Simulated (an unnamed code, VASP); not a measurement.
# W16S31Cl: results and run times by method

The system is a slab of composition W16S31Cl. A run at the HSE06 level (48 atoms, 1×1×1 k mesh) took 35 s in the unnamed code, on one NVIDIA GB200 GPU and 8 threads of an Arm Neoverse V2.

Cell: 48 atoms, edges of 12.581, 12.581 and 18.000 Å, angles of 90°, 90° and 120°. Single points with forces, populations and analysis of states, run with the unnamed code. Settings: a 1×1×1 k mesh; spin-polarised. Each one ran with one NVIDIA GB200 GPU and 8 threads of an Arm Neoverse V2.
- r²SCAN (plane waves to 500 eV with PAW): 9.9 s; gap 0.64 eV, largest force 0.304 eV/Å, net moment 1.00 μB
- HSE06 (plane waves to 420 eV with PAW): 35 s; largest force 0.352 eV/Å

No cost ratio is given, since the runs differ in settings. At one k point in this cell, the results of HSE06 may be off.

The cell is the same as above. Single points with forces, stress, populations and fields on a grid, computed with VASP 6.6.1. Settings: a 1×1×1 k mesh; spin-polarised. Each one ran with one NVIDIA H100 GPU and 4 MPI ranks on an AMD EPYC 7R13 (Zen 3).
- PBEsol (plane waves to 400 eV with PAW (Cl, S, W_sv)): largest force 0.046 eV/Å, net moment 0.89 μB
- r²SCAN (plane waves to 440 eV with PAW (Cl, S, W_sv)): gap 0.64 eV, largest force 0.354 eV/Å, net moment 1.00 μB

The HSE06 run was launched with `dft run in.yaml --threads 8 --pin off --max-ram 118750MiB --runs-dir r --events-out ev --progress --plain --backend cuda --devices 0, --max-vram 170GiB`.

Times are wall-clock times, each measured once on a host shared with other jobs, which makes it rough. Other jobs may have used the GPU too. The times of the unnamed code are those of a development build of December 2026. With spin, its times can include a search for a lower state. Gaps lie between the cell's highest filled and lowest empty level on the k mesh. The results hold for the settings shown, and need not be converged.
